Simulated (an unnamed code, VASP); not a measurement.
How long does r²SCAN take for YbPd2Ge2?

The system is a crystal of composition YbPd2Ge2. A run at the r²SCAN level (5 atoms, 6×6×6 k mesh) took 10 min in VASP, with 1 MPI rank on an Intel Xeon Platinum 8488C (Sapphire Rapids).

Starting cell: 5 atoms, space group I4/mmm, edges of 6.156 Å, angles of 140.7°, 140.7° and 56.7°, 18.54 Å³ per atom. Relaxations of cell and atoms, run with the unnamed code. Settings: plane waves to 420 eV with PAW; a 6×6×6 k mesh; no spin polarisation. Each run used 8 threads of an Intel Xeon 6975P-C (Granite Rapids).

Method  Relaxed volume (Å³/atom)  Gap (eV)
PBE     19.00                     none
PBEsol  18.02                     none

Another cell: 5 atoms, space group I4/mmm, edges of 4.316, 4.316 and 5.890 Å, angles of 68.5°, 68.5° and 90°, 18.76 Å³ per atom. Single point with forces and stress, computed with VASP 6.6.1. Settings: plane waves to 520 eV with PAW (Ge_d, Pd, Yb); a 6×6×6 k mesh; no spin polarisation. r²SCAN took 10 min with 1 MPI rank on an Intel Xeon Platinum 8488C (Sapphire Rapids). Result: no gap, pressure −1.3 GPa, largest force 0.274 eV/Å.

The time of r²SCAN includes a first step with PBE, which took 1.7 min.

Each step of the r²SCAN run was launched with:
    mpirun -np 1 vasp_std > vasp.out

Times are wall-clock times, each measured once on a shared host, where other jobs can slow it. The unnamed code was a development build of December 2026. Results belong to these settings; their convergence is not shown here.
